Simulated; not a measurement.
# How long does CCSD(T) take for CH2MgO?

CH2MgO has 5 atoms, and is taken here as neutral and with spin multiplicity 1. A run at the CCSD(T)/def2-TZVPP level (122 basis functions) took 12 s, on 2 threads of an Arm Neoverse V1.

Neighbour distances: C–O 1.20 Å, C–H 1.11 Å. No bond of normal length joins CH2O and Mg, which come within 3.11 Å. Single points, computed with an electronic-structure code. Settings: def2-TZVPP (122 functions). Hardware for each run: 2 threads of an Arm Neoverse V1.

| Method | Energy (hartree) | Correlation energy (hartree) | HOMO–LUMO gap (eV) | Wall time | Notes |
| --- | --- | --- | --- | --- | --- |
| PBE-D4 | −314.36734 | – | – | 1.1 s |  |
| r²SCAN-D4 | −314.52113 | – | – | 2.0 s |  |
| B3LYP-D4 | −314.65094 | – | – | 1.2 s |  |
| PBE0-D4 | −314.38351 | – | 3.30 | 1.2 s |  |
| ωB97M-V | −314.56924 | – | – | 4.2 s |  |
| CCSD(T) | −314.14648 | −0.62414 | – | 12 s | 3 frozen orbitals |

On like hardware and at like settings, r²SCAN-D4 took about 1.8 times as long as PBE-D4, ωB97M-V about 3.7 times and CCSD(T) about 10 times.

The CCSD(T) run was launched with `dft run in.yaml --threads 2 --pin off --events-out ev --progress --plain --max-ram 4352MiB`.

Times are wall-clock times, each measured once on a shared host, where other jobs can slow it. The program was a development build of December 2026, and later builds may differ in speed. Unless noted, its times include a search for a lower state from other starts. Results belong to these settings; their convergence is not shown here.
